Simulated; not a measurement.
# How long does CCSD(T) take for CH3CuN?

CH3CuN (SMILES N=[CH][CuH-]) has 6 atoms, and is taken here with a charge of −1 and with spin multiplicity 1. A run at the CCSD(T)/def2-SVPD level (98 basis functions) took 56 s, on 1 thread of an AMD EPYC (Zen 3). Every run below took under a minute.

Neighbour distances include: Cu–C 1.92 Å, C–N 1.31 Å, Cu–H 1.57 Å, N–H 1.04 Å. Single points, computed with an electronic-structure code. Hardware for each run: 1 thread of an AMD EPYC (Zen 3).

| Method | Basis | Energy (hartree) | Correlation energy (hartree) | HOMO–LUMO gap (eV) | Wall time | Notes |
| --- | --- | --- | --- | --- | --- | --- |
| PBE0 | def2-TZVPD (149 functions) | −1734.86115 | – | 4.59 | 13 s | also forces |
| MP2 | def2-TZVPPD (192 functions) | −1734.28162 | −1.30076 | – | 24 s | 7 frozen orbitals |
| CCSD(T) | def2-SVPD (98 functions) | −1733.42969 | −0.78016 | – | 56 s | 7 frozen orbitals |

No ratio to PBE0/def2-TZVPD is drawn for MP2/def2-TZVPPD or CCSD(T)/def2-SVPD, since the runs differ in settings.

Another geometry was used too. Neighbour distances include: Cu–C 1.96 Å, C–N 1.30 Å, Cu–H 1.52 Å, N–H 1.03 Å. Single point, run with an electronic-structure code. Settings: def2-SVPD (98 functions); no search from other starts. r²SCAN-D4 took 10 s on 1 thread of an AMD EPYC (Zen 3). Result: energy −1734.81809 hartree.

The CCSD(T)/def2-SVPD run was launched with `dft run input.yaml --threads 1 --pin off --max-ram 2610MiB --events-out events.jsonl --progress --plain --runs-dir runs`.

Each time is the wall time of a single run on a host shared with other jobs, which makes it rough. The program was a development build of December 2026, and later builds may differ in speed. Unless noted, its times include a search for a lower state from other starts. The results hold for the settings shown, and need not be converged.
